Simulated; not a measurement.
# What PBEsol and HSE06 cost for Ca2B30As32

The system is a supercell of composition Ca2B30As32. A run at the HSE06 level (64 atoms, 1×1×1 shifted k mesh) finished in 32 s, on one NVIDIA GB200 GPU and 8 threads of an Arm Neoverse V2. Every run below took under five minutes.

Cell: 64 atoms, edges of 9.536 Å, angles of 90°, 13.55 Å³ per atom. Single point with forces, populations and analysis of states, computed with an electronic-structure code. Settings: plane waves to 420 eV with PAW; a 1×1×1 shifted k mesh; spin-polarised; symmetry off. HSE06 took 32 s on one NVIDIA GB200 GPU and 8 threads of an Arm Neoverse V2. Result: largest force 0.196 eV/Å.

At one k point in this cell, the results of HSE06 may be off.

Starting cell: 64 atoms, edges of 9.536 Å, angles of 90°, 13.55 Å³ per atom. Its atoms' positions may differ from those above. Relaxation of the atoms, run with an electronic-structure code. Further output: populations. Settings: plane waves to 420 eV with PAW; a 1×1×1 shifted k mesh; no spin polarisation; symmetry off. PBEsol took 3.3 min on 8 threads of an Arm Neoverse V1. Result: gap 0.17 eV.

The HSE06 run was launched with `dft run in.yaml --threads 8 --pin off --max-ram 118750MiB --runs-dir r --events-out ev --progress --plain --backend cuda --devices 0, --max-vram 170GiB`.

Times are wall-clock times, each measured once on a shared host, where other jobs can slow it. Other jobs may have used the GPU too. The program was a development build of December 2026, and later builds may differ in speed. With spin, its times can include a search for a lower state. Gaps lie between the cell's highest filled and lowest empty level on the k mesh. Results belong to these settings; their convergence is not shown here.
